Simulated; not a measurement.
# How long does CAM-B3LYP take for Li3S?

Li3S has 4 atoms, and is taken here as neutral and with spin multiplicity 2. A run at the CAM-B3LYP-D4/def2-TZVP level (79 basis functions) took 1.6 s, on 2 threads of an Arm Neoverse V1, building on an earlier run. Every run below took under ten seconds.

Neighbour distances: Li–S 2.16 Å. Single points, computed with an electronic-structure code. Settings: def2-TZVP (79 functions); unrestricted; no search from other starts; started from an earlier run. Hardware for each run: 2 threads of an Arm Neoverse V1.
- PBE-D4: 1.3 s; energy −420.60794 hartree
- B97M-V: 5.0 s; energy −420.82392 hartree
- r²SCAN-D4: 3.2 s; energy −420.80436 hartree
- CAM-B3LYP-D4: 1.6 s; energy −420.81558 hartree
- LC-ωPBE: 3.9 s; energy −420.67274 hartree
- r²SCAN0-D4: 3.4 s; energy −420.79698 hartree

No ratio to PBE-D4 is drawn for the higher levels, because of a start from an earlier run.

The CAM-B3LYP-D4 run was launched with `dft run in.yaml --threads 2 --pin off --events-out ev --progress --plain --max-ram 4352MiB`.

Each time is the wall time of a single run on a shared host, where other jobs can slow it. The program was a development build of December 2026, and later builds may differ in speed. The results hold for the settings shown, and need not be converged.
